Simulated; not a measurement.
# B2Cl2 at 4 levels of theory: results, times and hardware

B2Cl2 has 4 atoms, and is taken here with a charge of +1 and with spin multiplicity 2. A run at the CCSD(T)/def2-TZVPP level (146 basis functions) took 19 s, on 2 threads of an AMD EPYC 9R45 (Zen 5), building on an earlier run. Every run below took under a minute.

Neighbour distances: B–Cl 1.68 Å, B–B 1.51 Å. Single points, run with an electronic-structure code. Settings: unrestricted; no search from other starts; started from an earlier run. Each run used 2 threads of an AMD EPYC 9R45 (Zen 5).
- PBE-D4 (def2-TZVP, 136 functions): 1.9 s; energy −969.36540 hartree
- r²SCAN-D4 (def2-TZVP, 136 functions): 8.0 s; energy −969.72153 hartree
- PBE0-D4 (def2-TZVP, 136 functions): 2.7 s; energy −969.44068 hartree
- CCSD(T) (def2-TZVPP, 146 functions; 12 frozen orbitals): 19 s; energy −968.69318 hartree, correlation energy −0.58065 hartree

No ratio to PBE-D4/def2-TZVP is drawn for r²SCAN-D4/def2-TZVP, PBE0-D4/def2-TZVP or CCSD(T)/def2-TZVPP, because of different settings or a start from an earlier run.

The CCSD(T)/def2-TZVPP run was launched with `dft run in.yaml --threads 2 --pin off --events-out ev --progress --plain --max-ram 4352MiB`.

Each time is the wall time of a single run on a host shared with other jobs, which makes it rough. The times of the program are those of a development build of December 2026. The results hold for the settings shown, and need not be converged.
